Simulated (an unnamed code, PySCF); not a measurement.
The cost of calculations on C7H7F

C7H7F (SMILES FCc1ccccc1) has 15 atoms, and is taken here as neutral and with spin multiplicity 1. A run at the CCSD(T)/def2-TZVPP level (346 basis functions) needed 14 s in the unnamed code, on one NVIDIA H100 GPU and 2 threads of an AMD EPYC 7R13 (Zen 3).

Neighbour distances: C–F 1.38 Å, C–C 1.38 to 1.50 Å, C–H 1.08 to 1.10 Å. Single points, run with the unnamed code.

Method      Basis                         Energy (hartree)  Correlation energy (hartree)  HOMO–LUMO gap (eV)  Dipole (D)  Wall time  Hardware                                            Notes
BLYP-D4     def2-TZVPP (346 functions)    −370.83986        –                             4.88                –           6.5 s      4 threads, Arm Neoverse V1
revPBE-D4   def2-TZVPP (346 functions)    −370.87277        –                             4.92                –           4.7 s      4 threads, Arm Neoverse V1
B97M-V      def2-TZVPP (346 functions)    −370.91991        –                             5.29                –           23 s       4 threads, Arm Neoverse V1
r²SCAN-D4   def2-TZVPP (346 functions)    −370.74030        –                             5.26                1.51        14 s       4 threads, Arm Neoverse V1                          also forces
HF          x2c-TZVPPall (346 functions)  −368.91892        –                             –                   1.78        18 s       4 threads, Arm Neoverse V1                          also forces
HSE06-D4    def2-TZVPP (346 functions)    −370.50655        –                             6.03                –           12 s       4 threads, Arm Neoverse V1
PBE0-D4     def2-TZVPP (346 functions)    −370.52703        –                             6.80                –           12 s       4 threads, Arm Neoverse V1
r²SCAN0-D4  def2-TZVPP (346 functions)    −370.69921        –                             7.02                –           16 s       4 threads, Arm Neoverse V1
B2PLYP      def2-TZVPP (346 functions)    −370.64249        –                             –                   –           27 s       4 threads, Arm Neoverse V1                          8 frozen orbitals
MP2         def2-TZVPP (346 functions)    −370.08800        −1.35841                      –                   –           21 s       4 threads, Arm Neoverse V1                          8 frozen orbitals
RPA@PBE     def2-TZVPP (346 functions)    −370.79748        −2.14012                      –                   –           24 s       4 threads, Arm Neoverse V1                          8 frozen orbitals
CCSD(T)     def2-TZVPP (346 functions)    −370.18455        −1.45495                      –                   –           14 s       1 × NVIDIA H100 + 2 threads, AMD EPYC 7R13 (Zen 3)  8 frozen orbitals

At the same numerical settings on the same kind of machine, B2PLYP/def2-TZVPP took about 4.1 times as long as BLYP-D4/def2-TZVPP, MP2/def2-TZVPP about 3.2 times and RPA@PBE/def2-TZVPP about 3.6 times. No ratio to BLYP-D4/def2-TZVPP is drawn for r²SCAN-D4/def2-TZVPP or CCSD(T)/def2-TZVPP, since the runs differ in hardware or settings. MP2/def2-TZVPP gives 93 % of the correlation energy of CCSD(T)/def2-TZVPP.

Neighbour distances: C–F 1.38 Å, C–C 1.38 to 1.50 Å, C–H 1.08 to 1.10 Å. NMR calculations, computed with PySCF 2.14.0 (with in-house routines). Settings: pcSseg-2 (386 functions); density fitting. Each run used 2 threads of an Intel Xeon at 2.5 GHz.

Method   Mean C shielding (ppm)  Mean H shielding (ppm)  HOMO–LUMO gap (eV)
KT3      62.4                    24.71                   4.96
ωB97X-D  54.0                    24.52                   10.29

On like hardware and at like settings, ωB97X-D took about as long as KT3.

The CCSD(T)/def2-TZVPP run was launched with:
    dft run in.yaml --threads 2 --pin off --events-out ev --progress --plain --max-ram 32768MiB --backend cuda --devices 0, --max-vram 18GiB

Times are wall-clock times, each measured once on a shared host, where other jobs can slow it. Other jobs may have used the GPU too. The times of the unnamed code are those of a development build of December 2026. Unless noted, its times include a search for a lower state from other starts. Results belong to these settings; their convergence is not shown here.
